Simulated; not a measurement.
What PBE and HSE06 cost for Zn64GeS63

The system is a supercell of composition Zn64GeS63. A run at the HSE06 level (128 atoms, 1×1×1 shifted k mesh) took 1.9 min, on one NVIDIA H100 GPU and 4 threads of an AMD EPYC 7R13 (Zen 3), building on an earlier run. Every run below took under five minutes.

Cell: 128 atoms, edges of 15.397 Å, angles of 60°, 20.16 Å³ per atom. Single points with forces, run with an electronic-structure code. Settings: a 1×1×1 shifted k mesh; no spin polarisation. Hardware for each run: one NVIDIA H100 GPU and 4 threads of an AMD EPYC 7R13 (Zen 3).

Method  Basis                         Gap (eV)  Largest force (eV/Å)  Wall time  Notes
PBE     PAW (an earlier set), 420 eV  0.30      0.026                 3.6 s      started from an earlier run
r²SCAN  PAW (an earlier set), 500 eV  0.45      0.085                 6.8 s
HSE06   PAW (an earlier set), 420 eV  0.99      0.219                 1.9 min    started from an earlier run; also populations and analysis of states

No ratio to PBE is drawn for r²SCAN or HSE06, since the runs differ in settings. The gap is 0.69 eV wider with HSE06 than with PBE.

Each time is the wall time of a single run on a shared host, where other jobs can slow it. Other jobs may have used the GPU too. The program was a development build of December 2026, and later builds may differ in speed. Gaps lie between the cell's highest filled and lowest empty level on the k mesh. The results hold for the settings shown, and need not be converged.
